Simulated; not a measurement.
# What HF and r²SCAN cost for C3H8Ge2S

C3H8Ge2S (SMILES CC#[C][GeH2][GeH2][SH]) has 14 atoms, and is taken here as neutral and with spin multiplicity 1. A run at the r²SCAN-D4/def2-SVP level (164 basis functions) took 2.9 s, on 4 threads of an Arm Neoverse V1. Every run below took under ten seconds.

Neighbour distances include: Ge–Ge 2.41 Å, Ge–S 2.21 Å, Ge–C 1.89 Å, C–C 1.21 to 1.44 Å. Single points, run with an electronic-structure code. Hardware for each run: 4 threads of an Arm Neoverse V1.
- r²SCAN-D4 (def2-SVP, 164 functions; no search from other starts): 2.9 s; energy −4670.45735 hartree
- HF (STO-3G, 68 functions): 0.44 s; energy −4613.57812 hartree

No cost ratio is given, since the runs differ in settings.

The r²SCAN-D4/def2-SVP run was launched with `dft run input.yaml --threads 4 --pin off --max-ram 7830MiB --events-out events.jsonl --progress --plain --runs-dir runs`.

Times are wall-clock times, each measured once on a host shared with other jobs, which makes it rough. The times of the program are those of a development build of December 2026. Unless noted, its times include a search for a lower state from other starts. The results hold for the settings shown, and need not be converged.
